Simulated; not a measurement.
# Timings for HfH3OCl3: r²SCAN and PBE0

HfH3OCl3 has 8 atoms, and is taken here as neutral and with spin multiplicity 1. A geometry optimisation at the PBE0-D4/def2-SVP level (115 basis functions) took 32 s, on 2 threads of an Intel Xeon 6975P-C (Granite Rapids).

Neighbour distances at the start: Hf–Cl 2.32 to 2.34 Å, Hf–H 1.85 Å, O–H 0.96 to 0.99 Å. No bond of normal length joins HfHCl3 and H2O, which come within 1.87 Å. Geometry optimisation, run with an electronic-structure code. Settings: def2-SVP (115 functions); core potential. PBE0-D4 took 32 s on 2 threads of an Intel Xeon 6975P-C (Granite Rapids). Result: energy −1504.86450 hartree, dipole 5.33 D.

Neighbour distances at the start: Hf–Cl 2.33 to 2.34 Å, Hf–H 1.85 Å, O–H 0.97 to 0.99 Å. No bond of normal length joins HfHCl3 and H2O, which come within 1.87 Å. Geometry optimisation, computed with an electronic-structure code. Settings: def2-SVP (115 functions); core potential. r²SCAN-D4 took 22 s on 4 threads of an Intel Xeon Platinum 8488C (Sapphire Rapids). Result: energy −1505.31298 hartree, dipole 5.31 D.

The PBE0-D4 run was launched with `dft run input.yaml --threads 2 --pin off --max-ram 3072MiB --backend cpu --events-out ev --progress --plain --runs-dir out`.

Each time is the wall time of a single run on a shared host, where other jobs can slow it. The program was a development build of December 2026, and later builds may differ in speed. Unless noted, its times include a search for a lower state from other starts. The results hold for the settings shown, and need not be converged.
